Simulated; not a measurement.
# CrNCl3 at 3 levels of theory: results, times and hardware

CrNCl3 has 5 atoms, and is taken here as neutral and with spin multiplicity 3, which need not be its ground state. A run at the PBE0-D4/def2-TZVP level (187 basis functions) needed 7.5 s, on 4 threads of an AMD EPYC 9B45 (Zen 5). Every run below took under a minute.

Neighbour distances: Cr–Cl 2.11 Å, Cr–N 1.47 Å. Single points, computed with an electronic-structure code. Settings: def2-TZVP (187 functions); unrestricted; no search from other starts. Each run used 4 threads of an AMD EPYC 9B45 (Zen 5).

| Method | Energy (hartree) | Wall time | Notes |
| --- | --- | --- | --- |
| PBE-D4 | −2479.11507 | 6.0 s | started from an earlier run |
| r²SCAN-D4 | −2479.79704 | 23 s | started from an earlier run |
| PBE0-D4 | −2479.16559 | 7.5 s |  |

No ratio to PBE-D4 is drawn for r²SCAN-D4 or PBE0-D4, because of different settings or a start from an earlier run.

The PBE0-D4 run was launched with `dft run in.yaml --threads 4 --pin off --events-out ev --progress --plain --max-ram 3916MiB`.

Times are wall-clock times, each measured once on a shared host, where other jobs can slow it. The program was a development build of December 2026, and later builds may differ in speed. The results hold for the settings shown, and need not be converged.
